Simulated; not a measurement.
# C3H5Cl: results and run times by method

C3H5Cl has 9 atoms, and is taken here with a charge of +1 and with spin multiplicity 2. A run at the CCSD(T)/def2-TZVPP level (205 basis functions) took 3.6 min, on 4 threads of an Arm Neoverse V1. Every run below took under five minutes.

Neighbour distances: C–Cl 1.79 Å, C–C 1.32 to 1.48 Å, C–H 1.08 to 1.09 Å. Single points, run with an electronic-structure code. Settings: unrestricted. Each one ran with 4 threads of an Arm Neoverse V1.

| Method | Basis | Energy (hartree) | Correlation energy (hartree) | Wall time | Notes |
| --- | --- | --- | --- | --- | --- |
| PBE-D4 | def2-TZVPP (205 functions) | −576.85243 | – | 4.8 s |  |
| r²SCAN-D4 | def2-TZVPP (205 functions) | −577.09111 | – | 9.5 s |  |
| B3LYP-D4 | def2-TZVPP (205 functions) | −577.22171 | – | 7.0 s |  |
| PBE0-D4 | def2-TZVPP (205 functions) | −576.89672 | – | 6.0 s |  |
| ωB97M-V | def2-TZVPP (205 functions) | −577.09931 | – | 17 s |  |
| B2PLYP | def2-TZVPP (205 functions) | −576.94381 | – | 9.0 s | 8 frozen orbitals |
| MP2 | def2-QZVPP (391 functions) | −576.41379 | −0.67370 | 61 s | 8 frozen orbitals |
| CCSD(T) | def2-TZVPP (205 functions) | −576.42811 | −0.70627 | 3.6 min | 8 frozen orbitals |

No ratio to PBE-D4/def2-TZVPP is drawn for the higher levels, because of different settings or searches for a lower state.

The CCSD(T)/def2-TZVPP run was launched with `dft run in.yaml --threads 4 --pin off --events-out ev --progress --plain --max-ram 10444MiB`.

Each time is the wall time of a single run on a host shared with other jobs, which makes it rough. The program was a development build of December 2026, and later builds may differ in speed. Unless noted, its times include a search for a lower state from other starts. The results hold for the settings shown, and need not be converged.
